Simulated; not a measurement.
# ScAs at 3 levels of theory: results, times and hardware

The system is a crystal of composition ScAs. A run at the HSE06 level (2 atoms, 6×6×6 k mesh) finished in 26 s, on 2 threads of an Arm Neoverse V2. Every run below took under a minute.

Cell: 2 atoms, space group Pm-3m, edges of 3.383 Å, angles of 90°, 19.36 Å³ per atom. Single points with forces and stress, computed with an electronic-structure code. Settings: no spin polarisation. Each run used 2 threads of an Arm Neoverse V2.
- PBE (plane waves to 420 eV with PAW; 8×8×8 mesh; also bands on a path): 1.6 s; no gap, pressure 0.6 GPa
- r²SCAN (plane waves to 500 eV with PAW; 8×8×8 mesh; also bands on a path and fields on a grid): 2.6 s; no gap, pressure 0.0 GPa
- HSE06 (plane waves to 420 eV with PAW; 6×6×6 mesh): 26 s; no gap, pressure −0.1 GPa

No ratio to PBE is drawn for r²SCAN or HSE06, since the runs differ in settings.

Starting cell: 2 atoms, space group Pm-3m, edges of 3.392 Å, angles of 90°, 19.52 Å³ per atom. Relaxations of cell and atoms, run with an electronic-structure code. Settings: no spin polarisation.
- PBE (plane waves to 420 eV with PAW; 16×16×16 mesh): 21 s on 1 thread of an Intel Xeon Platinum 8375C (Ice Lake); relaxed volume 19.49 Å³/atom, no gap
- r²SCAN (plane waves to 500 eV with PAW; 8×8×8 mesh): 6.2 s on 2 threads of an Arm Neoverse V2; relaxed volume 19.36 Å³/atom, no gap

No cost ratio is given, since the runs differ in hardware and settings.

The HSE06 run was launched with `dft run input.yaml --threads 2 --pin off --max-ram 2211MiB --backend cpu --events-out ev --progress --plain --runs-dir out`.

Times are wall-clock times, each measured once on a host shared with other jobs, which makes it rough. The program was a development build of December 2026, and later builds may differ in speed. Results belong to these settings; their convergence is not shown here.
